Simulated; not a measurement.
The cost of calculations on C2H4ClGaS

C2H4ClGaS has 9 atoms, and is taken here as neutral and with spin multiplicity 1. A run at the CCSD(T)/def2-TZVPP level (250 basis functions) needed 40 s, on 4 threads of an Intel Xeon Platinum 8488C (Sapphire Rapids). Every run below took under a minute.

Neighbour distances include: Ga–Cl 2.14 Å, Ga–S 2.65 Å, Ga–C 1.98 Å, C–S 1.83 Å. Single points, computed with an electronic-structure code. Each one ran with 4 threads of an Intel Xeon Platinum 8488C (Sapphire Rapids).

Method      Basis                       Energy (hartree)  Correlation energy (hartree)  HOMO–LUMO gap (eV)  Dipole (D)  Wall time  Notes
BLYP-D4     def2-TZVPP (250 functions)  −2862.00165       –                             3.15                –           2.1 s
revPBE-D4   def2-TZVPP (250 functions)  −2861.66794       –                             3.31                –           2.2 s
B97M-V      def2-TZVPP (250 functions)  −2861.37479       –                             3.60                –           6.5 s
r²SCAN      def2-TZVPP (250 functions)  −2861.83974       –                             –                   0.10        2.8 s      no search from other starts; also forces
HSE06-D4    def2-TZVPP (250 functions)  −2861.31389       –                             4.46                –           3.4 s
PBE0-D4     def2-TZVPP (250 functions)  −2861.33430       –                             5.23                –           3.5 s
r²SCANh-D4  def2-TZVPP (250 functions)  −2861.83320       –                             4.39                –           5.5 s
PBE-QIDH    def2-TZVPP (250 functions)  −2860.80967       –                             –                   –           5.5 s      21 frozen orbitals
MP2         def2-QZVPP (463 functions)  −2859.72855       −1.22752                      –                   –           21 s       21 frozen orbitals
RPA@PBE     def2-TZVPP (250 functions)  −2859.84732       −1.48742                      –                   –           4.6 s      21 frozen orbitals
CCSD(T)     def2-TZVPP (250 functions)  −2859.44063       −1.00677                      –                   –           40 s       21 frozen orbitals

On like hardware and at like settings, PBE-QIDH/def2-TZVPP took about 2.6 times as long as BLYP-D4/def2-TZVPP, RPA@PBE/def2-TZVPP about 2.2 times and CCSD(T)/def2-TZVPP about 19 times. No ratio to BLYP-D4/def2-TZVPP is drawn for r²SCAN/def2-TZVPP or MP2/def2-QZVPP, since the runs differ in settings.

The CCSD(T)/def2-TZVPP run was launched with:
    dft run in.yaml --threads 4 --pin off --events-out ev --progress --plain --max-ram 10444MiB

Times are wall-clock times, each measured once on a host shared with other jobs, which makes it rough. The program was a development build of December 2026, and later builds may differ in speed. Unless noted, its times include a search for a lower state from other starts. Results belong to these settings; their convergence is not shown here.
